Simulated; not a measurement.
# C3H6AlI at 8 levels of theory: results, times and hardware

C3H6AlI (SMILES [CH3][AlH][CH]=CI) has 11 atoms, and is taken here as neutral and with spin multiplicity 1. A run at the CCSD(T)/def2-TZVPP level (269 basis functions) needed 4.3 min, on 4 threads of an Arm Neoverse V2. Every run below took under five minutes.

Neighbour distances include: C–I 2.10 Å, Al–C 1.95 Å, C–C 1.33 Å, Al–H 1.59 Å. Single points, computed with an electronic-structure code. Settings: core potential. Each run used 4 threads of an Arm Neoverse V2.

| Method | Basis | Energy (hartree) | Correlation energy (hartree) | HOMO–LUMO gap (eV) | Dipole (D) | Wall time | Notes |
| --- | --- | --- | --- | --- | --- | --- | --- |
| PBE-D4 | def2-TZVPP (269 functions) | −657.79018 | – | 3.67 | 1.66 | 2.5 s | also forces |
| r²SCAN-D4 | def2-TZVPP (269 functions) | −658.11367 | – | 4.10 | 1.77 | 4.7 s | also forces |
| PBE0-D4 | def2-TZVPP (269 functions) | −657.85321 | – | 5.50 | – | 3.1 s |  |
| ωB97M-V | def2-TZVPP (269 functions) | −657.99757 | – | 9.30 | 1.77 | 12 s | also forces |
| ωB97X-V | def2-TZVPP (269 functions) | −658.00791 | – | 9.63 | – | 8.0 s |  |
| B2PLYP | def2-TZVPP (269 functions) | −657.70208 | – | – | – | 6.0 s | 12 frozen orbitals |
| MP2 | def2-QZVPP (503 functions) | −657.00228 | −1.28398 | – | – | 22 s | 12 frozen orbitals |
| CCSD(T) | def2-TZVPP (269 functions) | −656.82709 | −1.12246 | – | – | 4.3 min | 12 frozen orbitals |

On like hardware and at like settings, r²SCAN-D4/def2-TZVPP took about 1.9 times as long as PBE-D4/def2-TZVPP, and ωB97M-V/def2-TZVPP about 4.8 times. No ratio to PBE-D4/def2-TZVPP is drawn for the other higher levels, since the runs differ in settings.

The CCSD(T)/def2-TZVPP run was launched with `dft run in.yaml --threads 4 --pin off --events-out ev --progress --plain --max-ram 10444MiB`.

Each time is the wall time of a single run on a shared host, where other jobs can slow it. The times of the program are those of a development build of December 2026. Unless noted, its times include a search for a lower state from other starts. Results belong to these settings; their convergence is not shown here.
